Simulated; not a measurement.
# Timings for Si2H2O2Cl: HF and r²SCAN

Si2H2O2Cl (SMILES O=[Si](Cl)O[SiH2]) has 7 atoms, and is taken here as neutral and with spin multiplicity 2. A run at the r²SCAN-D4/def2-SVP level (92 basis functions) needed 3.3 s, on 2 threads of an Arm Neoverse V2. Every run below took under ten seconds.

Neighbour distances: Si–Cl 1.98 Å, Si–O 1.50 to 1.64 Å, Si–H 1.45 Å. Single points, run with an electronic-structure code. Settings: unrestricted. Each run used 2 threads of an Arm Neoverse V2.
- r²SCAN-D4 (def2-SVP, 92 functions; no search from other starts): 3.3 s; energy −1190.31193 hartree
- HF (STO-3G, 39 functions): 0.62 s; energy −1174.60714 hartree

No ratio is drawn from the two times, since the runs differ in settings. ⟨S²⟩ of the unrestricted determinant reaches 0.94, against 0.75 for a pure spin state.

The r²SCAN-D4/def2-SVP run was launched with `dft run input.yaml --threads 2 --pin off --max-ram 4350MiB --events-out events.jsonl --progress --plain --runs-dir runs`.

Times are wall-clock times, each measured once on a host shared with other jobs, which makes it rough. The times of the program are those of a development build of December 2026. Unless noted, its times include a search for a lower state from other starts. Results belong to these settings; their convergence is not shown here.
